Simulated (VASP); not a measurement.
Tl: results and run times by method

The system is a crystal of composition Tl. A run at the r²SCAN level (4 atoms, 6×6×4 k mesh) needed 4.1 min in VASP, with 1 MPI rank on an Intel Xeon 6975P-C (Granite Rapids).

Cell: 2 atoms, space group Fmmm, edges of 6.589, 6.244 and 3.283 Å, angles of 81.1°, 69.4° and 29.5°, 29.39 Å³ per atom. Single point with forces and stress, computed with VASP 6.6.1. Settings: plane waves to 520 eV with PAW (Tl_d); an 18×18×18 k mesh; no spin polarisation. PBEsol took 30 min with 1 MPI rank on an Intel Xeon Platinum 8259CL (Cascade Lake). Result: no gap, pressure −0.1 GPa.

Another cell: 4 atoms, space group Fmmm, edges of 6.415, 6.415 and 5.186 Å, angles of 90°, 90° and 144.2°, 31.22 Å³ per atom. Single point with forces, stress and fields on a grid, computed with VASP 6.6.1. Settings: plane waves to 520 eV with PAW (Tl_d); a 6×6×4 k mesh; no spin polarisation. r²SCAN took 4.1 min with 1 MPI rank on an Intel Xeon 6975P-C (Granite Rapids). Result: no gap, pressure −0.2 GPa, largest force 0.023 eV/Å.

The time of r²SCAN includes a first step with PBE, which took 50 s.

Each step of the r²SCAN run was launched with:
    mpirun -np 1 vasp_std > vasp.out

Each time is the wall time of a single run on a host shared with other jobs, which makes it rough. The results hold for the settings shown, and need not be converged.
